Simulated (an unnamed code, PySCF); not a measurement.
# Timings for C4H8Si: PBE, CCSD(T) and more

C4H8Si (SMILES CC#CC[SiH3]) has 13 atoms, and is taken here as neutral and with spin multiplicity 1. A run at the CCSD(T)/def2-TZVPP level (278 basis functions) finished in 3.1 min in the unnamed code, on 4 threads of an Arm Neoverse V1.

Neighbour distances: Si–C 1.89 Å, C–C 1.20 to 1.45 Å, Si–H 1.48 to 1.49 Å, C–H 1.09 to 1.10 Å. Single points, run with the unnamed code. Hardware for each run: 4 threads of an Arm Neoverse V1.

| Method | Basis | Energy (hartree) | Correlation energy (hartree) | HOMO–LUMO gap (eV) | Dipole (D) | Wall time | Notes |
| --- | --- | --- | --- | --- | --- | --- | --- |
| LDA | def2-TZVPP (278 functions) | −444.07718 | – | 5.57 | – | 1.4 s |  |
| revPBE-D4 | def2-TZVPP (278 functions) | −446.65619 | – | 5.66 | – | 2.2 s |  |
| B97M-V | def2-TZVPP (278 functions) | −446.66622 | – | 6.00 | – | 10 s |  |
| r²SCAN-D4 | def2-TZVPP (278 functions) | −446.60898 | – | 6.30 | 0.59 | 5.0 s | also forces |
| BHLYP-D4 | def2-TZVPP (278 functions) | −446.64742 | – | 9.32 | – | 3.4 s |  |
| HSE06-D4 | def2-TZVPP (278 functions) | −446.40432 | – | 6.81 | – | 3.3 s |  |
| PBE0-D4 | def2-TZVPP (278 functions) | −446.42132 | – | 7.58 | – | 3.2 s |  |
| B2PLYP | def2-TZVPP (278 functions) | −446.46778 | – | – | – | 6.0 s | 9 frozen orbitals |
| MP2 | def2-QZVPP (538 functions) | −445.91732 | −0.82583 | – | – | 27 s | 9 frozen orbitals |
| RPA@PBE | def2-TZVPP (278 functions) | −446.34659 | −1.32390 | – | – | 6.0 s | 9 frozen orbitals |
| CCSD(T) | def2-TZVPP (278 functions) | −445.93691 | −0.86125 | – | – | 3.1 min | 9 frozen orbitals |

At the same numerical settings on the same kind of machine, B2PLYP/def2-TZVPP took about 4.5 times as long as LDA/def2-TZVPP, RPA@PBE/def2-TZVPP about 4.5 times and CCSD(T)/def2-TZVPP about 140 times. No ratio to LDA/def2-TZVPP is drawn for r²SCAN-D4/def2-TZVPP or MP2/def2-QZVPP, since the runs differ in settings.

Another geometry was used too. Neighbour distances: Si–C 1.90 Å, C–C 1.21 to 1.45 Å, Si–H 1.49 to 1.50 Å, C–H 1.10 Å. NMR calculations, computed with PySCF 2.14.0 (with in-house routines). Settings: pcSseg-2 (299 functions); density fitting. Each one ran with 1 thread of an Arm Neoverse N1.

| Method | Mean C shielding (ppm) | Mean H shielding (ppm) | HOMO–LUMO gap (eV) |
| --- | --- | --- | --- |
| PBE | 137.3 | 28.49 | 5.40 |
| B3LYP | 137.3 | 28.78 | 6.80 |

The CCSD(T)/def2-TZVPP run was launched with `dft run in.yaml --threads 4 --pin off --events-out ev --progress --plain --max-ram 10444MiB`.

Times are wall-clock times, each measured once on a host shared with other jobs, which makes it rough. The times of the unnamed code are those of a development build of December 2026. Unless noted, its times include a search for a lower state from other starts. The results hold for the settings shown, and need not be converged.
